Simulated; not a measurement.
# C5H6GeO2 at 3 levels of theory: results, times and hardware

C5H6GeO2 (SMILES O=C(O)C1=[CH][GeH2][CH]=C1) has 14 atoms, and is taken here as neutral and with spin multiplicity 1. A run at the CCSD(T)/def2-SVP level (160 basis functions) finished in 97 s, on 2 threads of an Intel Xeon at 2.7 GHz. Every run below took under five minutes.

Neighbour distances include: Ge–C 1.96 Å, C–O 1.22 to 1.36 Å, C–C 1.36 to 1.49 Å, Ge–H 1.55 Å. Single points, run with an electronic-structure code. Each run used 2 threads of an Intel Xeon at 2.7 GHz.

| Method | Basis | Energy (hartree) | Correlation energy (hartree) | Wall time | Notes |
| --- | --- | --- | --- | --- | --- |
| MP2 | def2-TZVPP (349 functions) | −2419.53431 | −1.50101 | 28 s | 16 frozen orbitals |
| CCSD(T) | def2-SVP (160 functions) | −2418.69847 | −1.32403 | 97 s | 16 frozen orbitals |

No ratio is drawn from the two times, since the runs differ in settings.

Another geometry was used too. Neighbour distances include: Ge–C 1.95 Å, C–O 1.21 to 1.34 Å, C–C 1.34 to 1.48 Å, Ge–H 1.50 Å. Single point, computed with an electronic-structure code. Settings: def2-SVP (160 functions); no search from other starts. r²SCAN-D4 took 3.6 s on 2 threads of an Intel Xeon at 2.7 GHz. Result: energy −2420.86119 hartree.

The CCSD(T)/def2-SVP run was launched with `dft run input.yaml --threads 2 --pin off --max-ram 5220MiB --events-out events.jsonl --progress --plain --runs-dir runs`.

Each time is the wall time of a single run on a host shared with other jobs, which makes it rough. The times of the program are those of a development build of December 2026. Unless noted, its times include a search for a lower state from other starts. Results belong to these settings; their convergence is not shown here.
